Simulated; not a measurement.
# Timings for C3H2FNa: r²SCAN, MP2 and more

C3H2FNa (SMILES FCC#[C][Na]) has 7 atoms, and is taken here as neutral and with spin multiplicity 1. A run at the MP2/def2-TZVPP level (184 basis functions) needed 5.4 s, on 1 thread of an Arm Neoverse V1.

Neighbour distances: Na–C 2.22 Å, C–F 1.38 Å, C–C 1.23 to 1.45 Å, C–H 1.11 Å. Single points, computed with an electronic-structure code. Each one ran with 1 thread of an Arm Neoverse V1.

| Method | Basis | Energy (hartree) | Correlation energy (hartree) | HOMO–LUMO gap (eV) | Dipole (D) | Wall time | Notes |
| --- | --- | --- | --- | --- | --- | --- | --- |
| PBE0 | def2-TZVPD (204 functions) | −377.32394 | – | 4.31 | 8.84 | 12 s | also forces |
| MP2 | def2-TZVPP (184 functions) | −376.95824 | −0.88722 | – | – | 5.4 s | 5 frozen orbitals |
| CCSD(T) | def2-SVP (81 functions) | −376.37158 | −0.61631 | – | – | 7.5 s | 5 frozen orbitals |

No ratio to PBE0/def2-TZVPD is drawn for MP2/def2-TZVPP or CCSD(T)/def2-SVP, since the runs differ in settings.

Another geometry was used too. Neighbour distances: Na–C 2.16 Å, C–F 1.39 Å, C–C 1.21 to 1.46 Å, C–H 1.10 Å. Single point, computed with an electronic-structure code. Settings: def2-SVP (81 functions); no search from other starts. r²SCAN-D4 took 2.6 s on 1 thread of an Arm Neoverse V1. Result: energy −377.20270 hartree.

The MP2/def2-TZVPP run was launched with `dft run input.yaml --threads 1 --pin off --max-ram 2610MiB --events-out events.jsonl --progress --plain --runs-dir runs`.

Each time is the wall time of a single run on a shared host, where other jobs can slow it. The program was a development build of December 2026, and later builds may differ in speed. Unless noted, its times include a search for a lower state from other starts. Results belong to these settings; their convergence is not shown here.
